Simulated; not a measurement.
# What PBE and CCSDT(Q) cost for GeH4Cl

GeH4Cl has 6 atoms, and is taken here as neutral and with spin multiplicity 2. A run at the CCSDT(Q)/cc-pVDZ level (65 basis functions) needed 13 s, on one NVIDIA H100 GPU and 2 threads of an AMD EPYC 7R13 (Zen 3). Every run below took under a minute.

Neighbour distances: Ge–H 1.53 to 1.65 Å. No bond of normal length joins GeH4 and Cl, which come within 2.03 Å. The geometry need not be a minimum. Single points, computed with an electronic-structure code. Settings: cc-pVDZ (65 functions).

| Method | Energy (hartree) | Correlation energy (hartree) | Wall time | Hardware | Notes |
| --- | --- | --- | --- | --- | --- |
| PBE | −2538.98609 | – | 3.6 s | 1 thread, AMD EPYC 7R13 (Zen 3) | unrestricted |
| B97M-V | −2538.99451 | – | 11 s | 1 thread, AMD EPYC 7R13 (Zen 3) | unrestricted |
| r²SCAN | −2539.45662 | – | 11 s | 1 thread, AMD EPYC 7R13 (Zen 3) | unrestricted |
| HF | −2537.10397 | – | 2.9 s | 1 thread, AMD EPYC 7R13 (Zen 3) | unrestricted |
| B3LYP | −2539.57146 | – | 2.6 s | 1 thread, AMD EPYC 7R13 (Zen 3) | unrestricted |
| PBE0 | −2539.08331 | – | 2.7 s | 1 thread, AMD EPYC 7R13 (Zen 3) | unrestricted |
| ωB97M-V | −2539.33730 | – | 13 s | 1 thread, AMD EPYC 7R13 (Zen 3) | unrestricted |
| B2PLYP | −2538.92503 | – | 3.3 s | 1 thread, AMD EPYC 7R13 (Zen 3) | 19 frozen orbitals; unrestricted |
| RPA@PBE | −2537.52455 | −0.46083 | 6.5 s | 1 thread, AMD EPYC 7R13 (Zen 3) | 19 frozen orbitals; unrestricted |
| MRCISD+Q(3,3) | −2537.38317 | – | 4.1 s | 1 × NVIDIA H100 + 2 threads, AMD EPYC 7R13 (Zen 3) | frozen core; restricted open-shell |
| CCSD(T) | −2537.38454 | −0.28056 | 7.0 s | 1 thread, AMD EPYC 7R13 (Zen 3) | 19 frozen orbitals; unrestricted |
| CCSDT(Q) | −2537.38570 | −0.28172 | 13 s | 1 × NVIDIA H100 + 2 threads, AMD EPYC 7R13 (Zen 3) | 19 frozen orbitals; unrestricted |

No ratio to PBE is drawn for the higher levels, because of different hardware or settings or searches for a lower state. CCSDT(Q) lies 1.16 millihartree below CCSD(T).

The CCSDT(Q) run was launched with `dft run in.yaml --threads 2 --pin off --events-out ev --progress --plain --max-ram 24576MiB --backend cuda --devices 0, --max-vram 18GiB`.

Each time is the wall time of a single run on a shared host, where other jobs can slow it. Other jobs may have used the GPU too. The times of the program are those of a development build of December 2026. Unless noted, its times include a search for a lower state from other starts. The results hold for the settings shown, and need not be converged.
